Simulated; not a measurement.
# LiBr2 at 11 levels of theory: results, times and hardware

LiBr2 has 3 atoms, and is taken here with a charge of +1 and with spin multiplicity 1. A run at the CCSD(T)/def2-TZVPPD level (136 basis functions) needed 9.5 s, on 2 threads of an Arm Neoverse V2. Every run below took under ten seconds.

Neighbour distances: Br–Br 2.30 Å, Li–Br 2.56 Å. Single points, run with an electronic-structure code. Each one ran with 2 threads of an Arm Neoverse V2.

| Method | Basis | Energy (hartree) | Correlation energy (hartree) | HOMO–LUMO gap (eV) | Wall time | Notes |
| --- | --- | --- | --- | --- | --- | --- |
| PBE-D4 | def2-TZVPPD (136 functions) | −5154.82312 | – | – | 1.5 s |  |
| revPBE-D4 | def2-TZVPPD (136 functions) | −5155.17934 | – | – | 1.4 s |  |
| B97M-V | def2-TZVPPD (136 functions) | −5154.71305 | – | – | 6.5 s |  |
| r²SCAN-D4 | def2-TZVPPD (136 functions) | −5155.57944 | – | – | 3.0 s |  |
| HF | STO-3G (41 functions) | −5096.55102 | – | – | 0.15 s |  |
| HSE06-D4 | def2-TZVPPD (136 functions) | −5155.00954 | – | – | 2.5 s |  |
| PBE0-D4 | def2-TZVPPD (136 functions) | −5155.00126 | – | 4.54 | 2.3 s |  |
| ωB97M-V | def2-TZVPPD (136 functions) | −5155.31946 | – | – | 8.0 s |  |
| B2PLYP | def2-TZVPPD (136 functions) | −5154.84288 | – | – | 3.7 s | 18 frozen orbitals |
| MP2 | def2-QZVPPD (231 functions) | −5153.40028 | −1.21808 | – | 7.5 s | 18 frozen orbitals |
| CCSD(T) | def2-TZVPPD (136 functions) | −5152.70034 | −0.61836 | – | 9.5 s | 18 frozen orbitals |

With matching settings and hardware, ωB97M-V/def2-TZVPPD took about 5.3 times as long as PBE-D4/def2-TZVPPD, B2PLYP/def2-TZVPPD about 2.5 times and CCSD(T)/def2-TZVPPD about 6.3 times. No ratio to PBE-D4/def2-TZVPPD is drawn for MP2/def2-QZVPPD, since the runs differ in settings.

The CCSD(T)/def2-TZVPPD run was launched with `dft run in.yaml --threads 2 --pin off --events-out ev --progress --plain --max-ram 5222MiB`.

Times are wall-clock times, each measured once on a shared host, where other jobs can slow it. The program was a development build of December 2026, and later builds may differ in speed. Unless noted, its times include a search for a lower state from other starts. Results belong to these settings; their convergence is not shown here.
